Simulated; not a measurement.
C4H5BrGeS at 3 levels of theory: results, times and hardware

C4H5BrGeS (SMILES [GeH3][c]1sccc1Br) has 12 atoms, and is taken here as neutral and with spin multiplicity 1. A run at the CCSD(T)/def2-SVP level (163 basis functions) finished in 74 s, on 2 threads of an Intel Xeon Platinum 8488C (Sapphire Rapids).

Neighbour distances include: C–Br 1.90 Å, Ge–C 1.95 Å, C–S 1.73 to 1.74 Å, C–C 1.37 to 1.43 Å. Single points, computed with an electronic-structure code. Each one ran with 2 threads of an Intel Xeon Platinum 8488C (Sapphire Rapids).

Method   Basis                       Energy (hartree)  Correlation energy (hartree)  Wall time  Notes
MP2      def2-TZVPP (332 functions)  −5201.08398       −1.34988                      22 s       27 frozen orbitals
CCSD(T)  def2-SVP (163 functions)    −5200.04325       −1.19955                      74 s       27 frozen orbitals

No ratio is drawn from the two times, since the runs differ in settings.

Another geometry was used too. Neighbour distances include: C–Br 1.89 Å, Ge–C 1.93 Å, C–S 1.72 to 1.73 Å, C–C 1.36 to 1.41 Å. Single point, computed with an electronic-structure code. Settings: def2-SVP (163 functions); no search from other starts. r²SCAN-D4 took 3.0 s on 2 threads of an Intel Xeon Platinum 8488C (Sapphire Rapids). Result: energy −5203.82725 hartree, HOMO–LUMO gap 4.51 eV.

The CCSD(T)/def2-SVP run was launched with:
    dft run input.yaml --threads 2 --pin off --max-ram 5220MiB --events-out events.jsonl --progress --plain --runs-dir runs

Times are wall-clock times, each measured once on a host shared with other jobs, which makes it rough. The program was a development build of December 2026, and later builds may differ in speed. Unless noted, its times include a search for a lower state from other starts. Results belong to these settings; their convergence is not shown here.
